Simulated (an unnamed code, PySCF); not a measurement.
How long does CCSD(T) take for CH4O3Si?

CH4O3Si (SMILES O=C[SiH](O)O) has 9 atoms, and is taken here as neutral and with spin multiplicity 1. A run at the CCSD(T)/def2-TZVPP level (222 basis functions) took 2.3 min in the unnamed code, on 2 threads of an Arm Neoverse V2.

Neighbour distances include: Si–O 1.63 Å, Si–C 1.93 Å, C–O 1.21 Å, Si–H 1.48 Å. Single points, run with the unnamed code. Each one ran with 2 threads of an Arm Neoverse V2.

Method     Basis                       Energy (hartree)  Correlation energy (hartree)  HOMO–LUMO gap (eV)  Dipole (D)  Wall time  Notes
LDA        def2-TZVPP (222 functions)  −552.74969        –                             2.56                –           1.4 s
revPBE-D4  def2-TZVPP (222 functions)  −555.75518        –                             2.74                –           2.4 s
B97M-V     def2-TZVPP (222 functions)  −555.73948        –                             3.38                –           9.5 s
r²SCAN-D4  def2-TZVPP (222 functions)  −555.72727        –                             3.17                1.25        5.5 s      also forces
HSE06-D4   def2-TZVPP (222 functions)  −555.45901        –                             4.55                –           3.2 s
PBE0-D4    def2-TZVPP (222 functions)  −555.47793        –                             5.34                –           3.1 s
ωB97X-V    def2-TZVPP (222 functions)  −555.74955        –                             10.14               –           9.0 s
B2PLYP     def2-TZVPP (222 functions)  −555.59176        –                             –                   –           6.0 s      9 frozen orbitals
MP2        def2-QZVPP (418 functions)  −555.01745        −1.05929                      –                   –           22 s       9 frozen orbitals
RPA@PBE    def2-TZVPP (222 functions)  −555.40455        −1.53314                      –                   –           6.5 s      9 frozen orbitals
CCSD(T)    def2-TZVPP (222 functions)  −554.97577        −1.03968                      –                   –           2.3 min    9 frozen orbitals

On like hardware and at like settings, B2PLYP/def2-TZVPP took about 4.5 times as long as LDA/def2-TZVPP, RPA@PBE/def2-TZVPP about 4.8 times and CCSD(T)/def2-TZVPP about 100 times. No ratio to LDA/def2-TZVPP is drawn for r²SCAN-D4/def2-TZVPP or MP2/def2-QZVPP, since the runs differ in settings.

Another geometry was used too. Neighbour distances include: Si–O 1.65 to 1.66 Å, Si–C 1.92 Å, C–O 1.21 Å, Si–H 1.49 Å. NMR calculations, run with PySCF 2.14.0 (with in-house routines). Settings: pcSseg-2 (243 functions); density fitting. Each run used 1 thread of an Arm Neoverse N1.

Method  Mean C shielding (ppm)  Mean H shielding (ppm)  HOMO–LUMO gap (eV)
PBE     −74.2                   25.30                   2.84
B3LYP   −73.6                   25.64                   5.02

The CCSD(T)/def2-TZVPP run was launched with:
    dft run in.yaml --threads 2 --pin off --events-out ev --progress --plain --max-ram 4352MiB

Each time is the wall time of a single run on a shared host, where other jobs can slow it. The unnamed code was a development build of December 2026, and later builds may differ in speed. Unless noted, its times include a search for a lower state from other starts. The results hold for the settings shown, and need not be converged.
